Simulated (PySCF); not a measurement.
# Timings for C4H13PSi2: KT3 and PBE0

C4H13PSi2 (SMILES CC[SiH]1CC[SiH2]P1) has 20 atoms, and is taken here as neutral and with spin multiplicity 1. An NMR calculation at the PBE0/pcSseg-1 level (205 basis functions) finished in 99 s in PySCF, on 1 thread of an Intel Xeon at 2.5 GHz. Every run below took under five minutes.

Neighbour distances include: Si–P 2.27 to 2.29 Å, Si–C 1.88 to 1.90 Å, C–C 1.53 Å, P–H 1.43 Å. NMR calculations, run with PySCF 2.14.0 (with in-house routines). Settings: pcSseg-1 (205 functions); density fitting. Hardware for each run: 1 thread of an Intel Xeon at 2.5 GHz.

| Method | Mean C shielding (ppm) | Mean H shielding (ppm) | HOMO–LUMO gap (eV) | Wall time | Notes |
| --- | --- | --- | --- | --- | --- |
| KT3 | 168.8 | 29.58 | 5.33 | 2.3 min |  |
| PBE0 | 173.4 | 29.49 | 7.29 | 99 s | continuum solvent, tetrahydrofuran |

No cost ratio is given, since the runs differ in settings.

Each time is the wall time of a single run on a shared host, where other jobs can slow it. The results hold for the settings shown, and need not be converged.
